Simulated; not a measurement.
# The cost of calculations on C2H9FSi2

C2H9FSi2 (SMILES CC[SiH2][SiH2]F) has 14 atoms, and is taken here as neutral and with spin multiplicity 1. A run at the CCSD(T)/def2-TZVPP level (303 basis functions) finished in 15 min, on 4 threads of an Arm Neoverse V1.

Neighbour distances include: Si–Si 2.34 Å, Si–F 1.61 Å, Si–C 1.88 Å, C–C 1.53 Å. Single points, run with an electronic-structure code. Hardware for each run: 4 threads of an Arm Neoverse V1.

| Method | Basis | Energy (hartree) | Correlation energy (hartree) | HOMO–LUMO gap (eV) | Dipole (D) | Wall time | Notes |
| --- | --- | --- | --- | --- | --- | --- | --- |
| PBE-D4 | def2-TZVPP (303 functions) | −760.09948 | – | 5.43 | 1.53 | 3.3 s | also forces |
| r²SCAN-D4 | def2-TZVPP (303 functions) | −760.46602 | – | 6.02 | 1.55 | 6.5 s | also forces |
| B3LYP-D4 | def2-TZVPP (303 functions) | −760.68066 | – | 7.11 | 1.55 | 7.0 s | also forces |
| PBE0-D4 | def2-TZVPP (303 functions) | −760.17679 | – | 7.48 | – | 4.4 s |  |
| ωB97X-V | def2-TZVPP (303 functions) | −760.46535 | – | 11.82 | – | 12 s |  |
| B2PLYP | def2-TZVPP (303 functions) | −760.23449 | – | – | – | 7.5 s | 13 frozen orbitals |
| MP2 | def2-QZVPP (581 functions) | −759.38805 | −0.91891 | – | – | 33 s | 13 frozen orbitals |
| CCSD(T) | def2-TZVPP (303 functions) | −759.38900 | −0.94676 | – | – | 15 min | 13 frozen orbitals |

On like hardware and at like settings, r²SCAN-D4/def2-TZVPP took about 2.0 times as long as PBE-D4/def2-TZVPP, and B3LYP-D4/def2-TZVPP about 2.2 times. No ratio to PBE-D4/def2-TZVPP is drawn for the other higher levels, since the runs differ in settings.

The CCSD(T)/def2-TZVPP run was launched with `dft run in.yaml --threads 4 --pin off --events-out ev --progress --plain --max-ram 10444MiB`.

Times are wall-clock times, each measured once on a shared host, where other jobs can slow it. The program was a development build of December 2026, and later builds may differ in speed. Unless noted, its times include a search for a lower state from other starts. The results hold for the settings shown, and need not be converged.
